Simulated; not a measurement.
# How long does r²SCAN take for Si3NH4?

Si3NH4 (SMILES [Si]#[Si]N[SiH3]) has 8 atoms, and is taken here as neutral and with spin multiplicity 2. A run at the r²SCAN-D4/def2-SVP level (88 basis functions) finished in 2.2 s, on 2 threads of an Intel Xeon 6975P-C (Granite Rapids). Every run below took under ten seconds.

Neighbour distances: Si–Si 2.24 Å, Si–N 1.71 to 1.80 Å, Si–H 1.46 to 1.47 Å, N–H 1.01 Å. Single points, run with an electronic-structure code. Settings: unrestricted. Hardware for each run: 2 threads of an Intel Xeon 6975P-C (Granite Rapids).
- r²SCAN-D4 (def2-SVP, 88 functions; no search from other starts): 2.2 s; energy −925.11341 hartree
- HF (STO-3G, 36 functions): 0.78 s; energy −912.75886 hartree

No cost ratio is given, since the runs differ in settings. ⟨S²⟩ of the unrestricted determinant reaches 1.24, against 0.75 for a pure spin state.

The r²SCAN-D4/def2-SVP run was launched with `dft run input.yaml --threads 2 --pin off --max-ram 4350MiB --events-out events.jsonl --progress --plain --runs-dir runs`.

Each time is the wall time of a single run on a shared host, where other jobs can slow it. The program was a development build of December 2026, and later builds may differ in speed. Unless noted, its times include a search for a lower state from other starts. The results hold for the settings shown, and need not be converged.
